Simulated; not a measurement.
# Timings for NH3O2: r²SCAN and PBE0

NH3O2 (SMILES ONO) has 6 atoms, and is taken here as neutral and with spin multiplicity 3, which need not be its ground state. A run at the PBE0/def2-TZVPD level (144 basis functions) needed 16 s, on 1 thread of an Intel Xeon at 2.5 GHz (Skylake/Cascade Lake). Every run below took under a minute.

Neighbour distances: N–O 1.41 Å, O–H 0.97 Å, N–H 1.02 Å. Single point, run with an electronic-structure code. Settings: def2-TZVPD (144 functions); unrestricted. PBE0 took 16 s on 1 thread of an Intel Xeon at 2.5 GHz (Skylake/Cascade Lake). Result: energy −206.54601 hartree.

Another geometry was used too. Neighbour distances: N–O 1.42 Å, O–H 0.97 Å, N–H 1.02 Å. Single point, computed with an electronic-structure code. Settings: def2-SVP (57 functions); unrestricted; no search from other starts. r²SCAN-D4 took 4.2 s on 1 thread of an Intel Xeon at 2.5 GHz (Skylake/Cascade Lake). Result: energy −206.39917 hartree.

The PBE0/def2-TZVPD run was launched with `dft run input.yaml --threads 1 --pin off --max-ram 2610MiB --events-out events.jsonl --progress --plain --runs-dir runs`.

Times are wall-clock times, each measured once on a host shared with other jobs, which makes it rough. The times of the program are those of a development build of December 2026. Unless noted, its times include a search for a lower state from other starts. Results belong to these settings; their convergence is not shown here.
